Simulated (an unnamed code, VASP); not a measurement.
# Sr2CrN2 at 2 levels of theory: results, times and hardware

The system is a crystal of composition Sr2CrN2. A run at the HSE06 level (5 atoms, 3×3×3 k mesh) finished in 17 min in VASP, with 4 MPI ranks on an Intel Xeon Platinum 8375C (Ice Lake).

Starting cell: 5 atoms, space group I4/mmm, edges of 5.351 Å, angles of 124.7°, 124.7° and 82°, 19.92 Å³ per atom. Relaxation of cell and atoms, run with the unnamed code. Further output: populations. Settings: plane waves to 420 eV with PAW; a 6×6×6 k mesh; spin-polarised; PBE. Result: relaxed volume 43.61 Å³/atom, no gap, net moment 5.35 μB.

Another cell: 5 atoms, space group I4/mmm, edges of 3.863, 3.863 and 7.031 Å, angles of 74.1°, 74.1° and 90°, 19.34 Å³ per atom. Single point with forces, stress, populations and fields on a grid, computed with VASP 6.6.1. Settings: plane waves to 520 eV with PAW (Cr_pv, N, Sr_sv); a 3×3×3 k mesh; spin-polarised. HSE06 took 17 min with 4 MPI ranks on an Intel Xeon Platinum 8375C (Ice Lake). Result: gap 0.95 eV, pressure −3.1 GPa, largest force 2.310 eV/Å, net moment 2.01 μB.

The forces show that the atoms are well away from equilibrium. The time of HSE06 includes a first step with PBE, which took 21 s.

Each step of the HSE06 run was launched with `mpirun -np 4 vasp_std > vasp.out`.

Each time is the wall time of a single run on a host shared with other jobs, which makes it rough. Gaps are read on the k mesh, which can miss the band edges. The results hold for the settings shown, and need not be converged.
